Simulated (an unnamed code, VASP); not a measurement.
# What r²SCAN cost for Mn5S5

The system is a slab of composition Mn5S5. A relaxation of the atoms at the r²SCAN level (10 atoms, 9×9×1 k mesh) needed 7.8 min in the unnamed code, on 2 threads of an Intel Xeon at 2.1 GHz (Emerald Rapids), building on an earlier run.

Starting cell: 10 atoms, edges of 3.691, 3.691 and 25.441 Å, angles of 90°. Relaxation of the atoms, computed with the unnamed code. Further output: populations and fields on a grid. Settings: plane waves to 500 eV with PAW; a 9×9×1 k mesh; spin-polarised; started from an earlier run. r²SCAN took 7.8 min on 2 threads of an Intel Xeon at 2.1 GHz (Emerald Rapids). Result: no gap, net moment 24.96 μB.

Another structure of this composition: 10 atoms, edges of 3.603, 3.603 and 25.190 Å, angles of 90°. Single point with forces, stress and populations, run with VASP 6.6.1. Settings: plane waves to 400 eV with PAW (Mn_pv, S); a 10×10×1 k mesh; spin-polarised; PBE with 1 MPI rank on an AMD EPYC (Zen 5). Result: no gap, largest force 0.012 eV/Å, net moment 23.29 μB.

The r²SCAN run was launched with `dft run input.yaml --threads 2 --pin off --max-ram 5120MiB --backend cpu --events-out ev --progress --plain --runs-dir out`.

Each time is the wall time of a single run on a shared host, where other jobs can slow it. The times of the unnamed code are those of a development build of December 2026. With spin, its times can include a search for a lower state. Some runs may not have reached the lowest state. The results hold for the settings shown, and need not be converged.
